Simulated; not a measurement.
# The cost of calculations on AlSiNH3SF

AlSiNH3SF (SMILES N[Si]1(F)[AlH][S]1) has 8 atoms, and is taken here as neutral and with spin multiplicity 3, which need not be its ground state. A run at the r²SCAN0-D3(BJ)/x2c-TZVPPall level (230 basis functions) finished in 8.0 s, on 2 threads of an AMD EPYC 9R45 (Zen 5).

Neighbour distances include: Si–S 2.17 Å, Al–S 2.20 Å, Al–Si 2.31 Å, Si–F 1.60 Å. Single points with forces, computed with an electronic-structure code. Each one ran with 2 threads of an AMD EPYC 9R45 (Zen 5).
- BHLYP (cc-pVTZ-DK, 204 functions; restricted open-shell): 5.5 s; energy −1088.82296 hartree, dipole 2.86 D
- r²SCAN0-D3(BJ) (x2c-TZVPPall, 230 functions; unrestricted): 8.0 s; energy −1088.73053 hartree, dipole 2.88 D

No cost ratio is given, since the runs differ in settings.

The r²SCAN0-D3(BJ)/x2c-TZVPPall run was launched with `dft run in.yaml --threads 2 --pin off --events-out ev --progress --plain --max-ram 4352MiB`.

Each time is the wall time of a single run on a host shared with other jobs, which makes it rough. The program was a development build of December 2026, and later builds may differ in speed. Unless noted, its times include a search for a lower state from other starts. Results belong to these settings; their convergence is not shown here.
